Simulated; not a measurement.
# Timings for CHFGeNa: HF and r²SCAN

CHFGeNa has 5 atoms, and is taken here with a charge of +1 and with spin multiplicity 1. A run at the r²SCAN-D4/def2-SVP level (80 basis functions) needed 2.4 s, on 1 thread of an Arm Neoverse V1.

Neighbour distances: Ge–C 1.86 Å, Na–C 3.00 Å, C–F 1.41 Å, C–H 1.09 Å. Single points, run with an electronic-structure code. Each one ran with 1 thread of an Arm Neoverse V1.

| Method | Basis | Energy (hartree) | Wall time | Notes |
| --- | --- | --- | --- | --- |
| r²SCAN-D4 | def2-SVP (80 functions) | −2377.03633 | 2.4 s | no search from other starts |
| HF | STO-3G (38 functions) | −2347.43157 | 0.24 s |  |

No ratio is drawn from the two times, since the runs differ in settings.

The r²SCAN-D4/def2-SVP run was launched with `dft run input.yaml --threads 1 --pin off --max-ram 2610MiB --events-out events.jsonl --progress --plain --runs-dir runs`.

Times are wall-clock times, each measured once on a host shared with other jobs, which makes it rough. The program was a development build of December 2026, and later builds may differ in speed. Unless noted, its times include a search for a lower state from other starts. Results belong to these settings; their convergence is not shown here.
